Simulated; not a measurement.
# The cost of calculations on WH3OF5

WH3OF5 has 10 atoms, and is taken here as neutral and with spin multiplicity 1. A geometry optimisation at the B3LYP-D4/def2-SVP level (131 basis functions) took 55 s, on 4 threads of an Arm Neoverse V2. Every run below took under five minutes.

Neighbour distances at the start: W–F 1.86 Å, W–O 1.84 Å, O–H 0.96 Å, H–H 0.72 Å. No bond of normal length joins WHOF5 and H2, which come within 2.13 Å. Geometry optimisation, run with an electronic-structure code. Settings: def2-SVP (131 functions); core potential. B3LYP-D4 took 55 s on 4 threads of an Arm Neoverse V2. Result: energy −643.16183 hartree, dipole 4.12 D.

Neighbour distances at the start: W–F 1.83 to 1.84 Å, W–O 1.87 Å, O–H 0.95 Å, H–H 0.71 Å. No bond of normal length joins WHOF5 and H2, which come within 2.22 Å. Geometry optimisation, computed with an electronic-structure code. Settings: def2-SVP (131 functions); core potential. HF took 1.8 min on 2 threads of an Arm Neoverse V1. Result: energy −639.88474 hartree, dipole 4.47 D.

The B3LYP-D4 run was launched with `dft run input.yaml --threads 4 --pin off --max-ram 5120MiB --backend cpu --events-out ev --progress --plain --runs-dir out`.

Each time is the wall time of a single run on a host shared with other jobs, which makes it rough. The times of the program are those of a development build of December 2026. Unless noted, its times include a search for a lower state from other starts. Results belong to these settings; their convergence is not shown here.
